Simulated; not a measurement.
# GeSi2H2F: results and run times by method

GeSi2H2F (SMILES F[Si-2][Si]#[Ge-].[H+].[H+]) has 6 atoms, and is taken here with a charge of −1 and with spin multiplicity 1. A run at the r²SCAN-D4/def2-SVPD level (125 basis functions) needed 3.6 s, on 2 threads of an Intel Xeon Platinum 8259CL (Cascade Lake). Every run below took under ten seconds.

Neighbour distances: Ge–Si 2.36 Å, Si–Si 2.21 Å, Si–F 1.68 Å. No bond of normal length joins GeSi2F, H and H, which come within 2.08 Å. Single points, computed with an electronic-structure code. Each run used 2 threads of an Intel Xeon Platinum 8259CL (Cascade Lake).

| Method | Basis | Energy (hartree) | HOMO–LUMO gap (eV) | Wall time | Notes |
| --- | --- | --- | --- | --- | --- |
| r²SCAN-D4 | def2-SVPD (125 functions) | −2756.35476 | 0.16 | 3.6 s | no search from other starts |
| HF | STO-3G (43 functions) | −2721.68479 | – | 1.1 s |  |

No cost ratio is given, since the runs differ in settings.

The r²SCAN-D4/def2-SVPD run was launched with `dft run input.yaml --threads 2 --pin off --max-ram 4350MiB --events-out events.jsonl --progress --plain --runs-dir runs`.

Times are wall-clock times, each measured once on a host shared with other jobs, which makes it rough. The program was a development build of December 2026, and later builds may differ in speed. Unless noted, its times include a search for a lower state from other starts. Results belong to these settings; their convergence is not shown here.
